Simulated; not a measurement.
# Au3I2: results and run times by method

Au3I2 has 5 atoms, and is taken here as neutral and with spin multiplicity 2. A run at the RPA@PBE/def2-TZVP level (220 basis functions) took 16 s, on 4 threads of an Intel Xeon at 2.6 GHz, building on an earlier run. Every run below took under five minutes.

Neighbour distances: Au–Au 2.64 to 2.71 Å, Au–I 2.58 Å. Single points, run with an electronic-structure code. Settings: def2-TZVP (220 functions); unrestricted; no search from other starts; core potential; started from an earlier run. Each run used 4 threads of an Intel Xeon at 2.6 GHz.

| Method | Energy (hartree) | Correlation energy (hartree) | Dipole (D) | Wall time | Notes |
| --- | --- | --- | --- | --- | --- |
| PBE-D4 | −1002.89502 | – | 2.24 | 6.5 s | also forces |
| revPBE-D4 | −1003.13364 | – | – | 6.0 s |  |
| r²SCAN-D4 | −1003.19208 | – | – | 12 s |  |
| HSE06-D4 | −1002.78283 | – | – | 11 s |  |
| PBE0-D4 | −1002.78528 | – | – | 13 s |  |
| ωB97M-V | −1002.44618 | – | – | 61 s |  |
| MP2 | −1000.09980 | −2.29527 | – | 13 s | 8 frozen orbitals |
| RPA@PBE | −1000.58513 | −2.89735 | – | 16 s | 8 frozen orbitals |

No ratio to PBE-D4 is drawn for the higher levels, since the runs differ in settings.

The RPA@PBE run was launched with `dft run in.yaml --threads 4 --pin off --events-out ev --progress --plain --max-ram 4787MiB`.

Each time is the wall time of a single run on a host shared with other jobs, which makes it rough. The program was a development build of December 2026, and later builds may differ in speed. Results belong to these settings; their convergence is not shown here.
